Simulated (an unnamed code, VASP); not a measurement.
# Timings for KHF2: r²SCAN

The system is a crystal of composition KHF2. A relaxation of cell and atoms at the r²SCAN+rVV10 level (8 atoms, 6×6×6 k mesh) needed 51 min in VASP, with 1 MPI rank on an Intel Xeon.

Starting cell: 8 atoms, space group I-42d, edges of 4.886 Å, angles of 118.9°, 118.9° and 92°, 10.48 Å³ per atom. Relaxation of cell and atoms, computed with VASP 6.6.1. Settings: plane waves to 660 eV with PAW (F, H, K_sv); a 6×6×6 k mesh; no spin polarisation. r²SCAN+rVV10 took 51 min with 1 MPI rank on an Intel Xeon. Result: relaxed volume 10.29 Å³/atom, gap 6.13 eV.

The time of r²SCAN+rVV10 includes a first relaxation with PBE, which took 4.6 min.

Starting cell: 8 atoms, space group I-42d, edges of 5.760 Å, angles of 131.5°, 131.5° and 71.1°, 13.14 Å³ per atom. Relaxation of cell and atoms, run with the unnamed code. Settings: plane waves to 420 eV with PAW; a 6×6×6 k mesh; no spin polarisation; PBEsol. Result: relaxed volume 10.48 Å³/atom, gap 5.31 eV.

Each step of the r²SCAN+rVV10 run was launched with `mpirun -np 1 vasp_std > vasp.out`.

Times are wall-clock times, each measured once on a host shared with other jobs, which makes it rough. Gaps are read on the k mesh, which can miss the band edges. Results belong to these settings; their convergence is not shown here.
